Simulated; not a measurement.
# Timings for CsLaHgSe3: PBEsol and r²SCAN

The system is a crystal of composition CsLaHgSe3. A run at the r²SCAN level (12 atoms, 6×6×4 k mesh) needed 8.5 min, on 1 thread of an Arm Neoverse V1, building on an earlier run. Every run below took under ten minutes.

Starting cell: 12 atoms, space group Cmcm, edges of 8.273, 8.273 and 11.068 Å, angles of 90°, 90° and 150°, 31.54 Å³ per atom. Relaxation of cell and atoms, computed with an electronic-structure code. Settings: plane waves to 420 eV with PAW; a 6×6×4 k mesh; no spin polarisation. PBEsol took 1.8 min on 8 threads of an Arm Neoverse V2. Result: relaxed volume 32.63 Å³/atom, gap 1.42 eV.

Another cell: 12 atoms, space group Cmcm, edges of 4.440, 8.239 and 11.507 Å, angles of 90°, 90° and 74.4°, 33.78 Å³ per atom. Single point with forces, stress, bands on a path, DOS, populations and fields on a grid, computed with an electronic-structure code. Settings: plane waves to 500 eV with PAW; a 6×6×4 k mesh; no spin polarisation; started from an earlier run. r²SCAN took 8.5 min on 1 thread of an Arm Neoverse V1. Result: gap 1.85 eV, pressure 0.0 GPa, largest force 0.149 eV/Å.

The r²SCAN run was launched with `dft run input.yaml --threads 1 --pin off --max-ram 2560MiB --backend cpu --events-out ev --progress --plain --runs-dir out`.

Each time is the wall time of a single run on a host shared with other jobs, which makes it rough. The times of the program are those of a development build of December 2026. Gaps are read on the k mesh, which can miss the band edges. The results hold for the settings shown, and need not be converged.
